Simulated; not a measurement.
# PbF3: results and run times by method

PbF3 has 4 atoms, and is taken here with a charge of −1 and with spin multiplicity 5, which need not be its ground state. A run at the RPA@PBE/def2-TZVPD level (176 basis functions) took 5.5 s, on 4 threads of an Arm Neoverse V1, building on an earlier run. Every run below took under ten seconds.

Neighbour distances: Pb–F 2.32 Å. No bond of normal length joins PbF, F and F, which come within 1.94 Å. Single points, run with an electronic-structure code. Settings: def2-TZVPD (176 functions); unrestricted; no search from other starts; core potential; started from an earlier run. Each one ran with 4 threads of an Arm Neoverse V1.

| Method | Energy (hartree) | Correlation energy (hartree) | Wall time | Notes |
| --- | --- | --- | --- | --- |
| PBE-D4 | −492.18433 | – | 2.1 s |  |
| B97M-V | −492.29504 | – | 7.0 s |  |
| r²SCAN-D4 | −492.39264 | – | 4.8 s |  |
| HSE06-D4 | −492.11069 | – | 3.4 s |  |
| LC-ωPBE | −492.26403 | – | 6.5 s |  |
| PBE0-D4 | −492.12339 | – | 3.5 s |  |
| PBE-QIDH | −491.83504 | – | 8.0 s | 7 frozen orbitals |
| MP2 | −491.24058 | −1.06400 | 4.1 s | 7 frozen orbitals |
| RPA@PBE | −491.72281 | −1.68152 | 5.5 s | 7 frozen orbitals |

No ratio to PBE-D4 is drawn for the higher levels, because of a start from an earlier run. The highest filled level lies above zero in at least one run, where the extra charge is then held only by the finite basis.

The RPA@PBE run was launched with `dft run in.yaml --threads 4 --pin off --events-out ev --progress --plain --max-ram 3916MiB`.

Each time is the wall time of a single run on a shared host, where other jobs can slow it. The times of the program are those of a development build of December 2026. Results belong to these settings; their convergence is not shown here.
